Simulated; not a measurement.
# AlHSO at 6 levels of theory: results, times and hardware

AlHSO has 4 atoms, and is taken here as neutral and with spin multiplicity 1. A run at the CCSD(T)/def2-TZVPP level (129 basis functions) needed 7.5 s, on 2 threads of an Arm Neoverse V1. Every run below took under ten seconds.

Neighbour distances: Al–S 2.56 Å, S–O 1.65 Å, Al–O 1.78 Å, S–H 1.35 Å. Single points, run with an electronic-structure code. Settings: def2-TZVPP (129 functions). Each one ran with 2 threads of an Arm Neoverse V1.
- PBE-D4: 1.1 s; energy −716.13068 hartree
- r²SCAN-D4: 2.8 s; energy −716.41266 hartree
- B3LYP-D4: 1.6 s; energy −716.55269 hartree
- PBE0-D4: 1.4 s; energy −716.17531 hartree, HOMO–LUMO gap 5.50 eV
- ωB97M-V: 5.5 s; energy −716.45558 hartree
- CCSD(T) (11 frozen orbitals): 7.5 s; energy −715.46897 hartree, correlation energy −0.51960 hartree

With matching settings and hardware, r²SCAN-D4 took about 2.4 times as long as PBE-D4, ωB97M-V about 4.8 times and CCSD(T) about 6.5 times.

The CCSD(T) run was launched with `dft run in.yaml --threads 2 --pin off --events-out ev --progress --plain --max-ram 4352MiB`.

Times are wall-clock times, each measured once on a shared host, where other jobs can slow it. The program was a development build of December 2026, and later builds may differ in speed. Unless noted, its times include a search for a lower state from other starts. Results belong to these settings; their convergence is not shown here.
